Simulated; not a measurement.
# Timings for AlSnSiNH2: HF and r²SCAN

AlSnSiNH2 (SMILES [H+].[N+]1=[Si]2[AlH-2][Sn]=12) has 6 atoms, and is taken here as neutral and with spin multiplicity 1. A run at the r²SCAN-D4/def2-SVP level (86 basis functions) needed 6.6 s, on 1 thread of an AMD EPYC (Zen 3). Every run below took under ten seconds.

Neighbour distances include: Sn–Si 2.89 Å, Al–Sn 2.64 Å, Sn–N 2.12 Å, Al–Si 2.60 Å. No bond of normal length joins AlSnSiNH and H, which come within 2.01 Å. Single points, computed with an electronic-structure code. Each one ran with 1 thread of an AMD EPYC (Zen 3).

| Method | Basis | Energy (hartree) | HOMO–LUMO gap (eV) | Wall time | Notes |
| --- | --- | --- | --- | --- | --- |
| r²SCAN-D4 | def2-SVP (86 functions) | −801.89650 | 1.56 | 6.6 s | no search from other starts; core potential |
| HF | STO-3G (52 functions) | −6542.62861 | – | 2.7 s |  |

No ratio is drawn from the two times, since the runs differ in settings.

The r²SCAN-D4/def2-SVP run was launched with `dft run input.yaml --threads 1 --pin off --max-ram 2610MiB --events-out events.jsonl --progress --plain --runs-dir runs`.

Times are wall-clock times, each measured once on a shared host, where other jobs can slow it. The program was a development build of December 2026, and later builds may differ in speed. Unless noted, its times include a search for a lower state from other starts. Results belong to these settings; their convergence is not shown here.
